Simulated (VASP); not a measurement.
# ScH3O3: results and run times by method

The system is a periodic cell of composition ScH3O3. A run at the r²SCAN level (28 atoms, 4×4×4 k mesh) took 24 min in VASP, with 1 MPI rank on an Intel Xeon Platinum 8559C (Emerald Rapids).

Cell: 28 atoms, space group R-3, edges of 6.806 Å, angles of 109.7°, 8.60 Å³ per atom. Single points with forces, stress and field gradients, computed with VASP 6.6.1. Settings: plane waves to 520 eV with PAW (H, O, Sc_sv); a 4×4×4 k mesh; no spin polarisation. Hardware for each run: 1 MPI rank on an Intel Xeon Platinum 8559C (Emerald Rapids).

| Method | Gap (eV) | Pressure (GPa) | Largest force (eV/Å) | Wall time |
| --- | --- | --- | --- | --- |
| PBE | 5.06 | 3.7 | 0.393 | 11 min |
| r²SCAN | 5.69 | 0.3 | 0.014 | 24 min |

No cost ratio is given, because of possibly different loads on the hosts. The gap is 0.63 eV wider with r²SCAN than with PBE. The time of r²SCAN includes a first step with PBE, which took 5.8 min.

Each step of the r²SCAN run was launched with `mpirun -np 1 vasp_std > vasp.out`.

Times are wall-clock times, each measured once on a shared host, where other jobs can slow it. Gaps are read on the k mesh, which can miss the band edges. The results hold for the settings shown, and need not be converged.
